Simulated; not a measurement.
# What HF and r²SCAN cost for CHFGeNa

CHFGeNa has 5 atoms, and is taken here with a charge of +1 and with spin multiplicity 1. A run at the r²SCAN-D4/def2-SVP level (80 basis functions) took 2.7 s, on 1 thread of an Arm Neoverse V1. Every run below took under ten seconds.

Neighbour distances: Na–Ge 2.95 Å, Ge–C 1.86 Å, F–H 0.95 Å. No bond of normal length joins CGeNa and HF, which come within 2.60 Å. Single points, computed with an electronic-structure code. Hardware for each run: 1 thread of an Arm Neoverse V1.
- r²SCAN-D4 (def2-SVP, 80 functions; no search from other starts): 2.7 s; energy −2376.87827 hartree
- HF (STO-3G, 38 functions): 0.52 s; energy −2347.26076 hartree

No ratio is drawn from the two times, since the runs differ in settings.

The r²SCAN-D4/def2-SVP run was launched with `dft run input.yaml --threads 1 --pin off --max-ram 2610MiB --events-out events.jsonl --progress --plain --runs-dir runs`.

Times are wall-clock times, each measured once on a shared host, where other jobs can slow it. The times of the program are those of a development build of December 2026. Unless noted, its times include a search for a lower state from other starts. The results hold for the settings shown, and need not be converged.
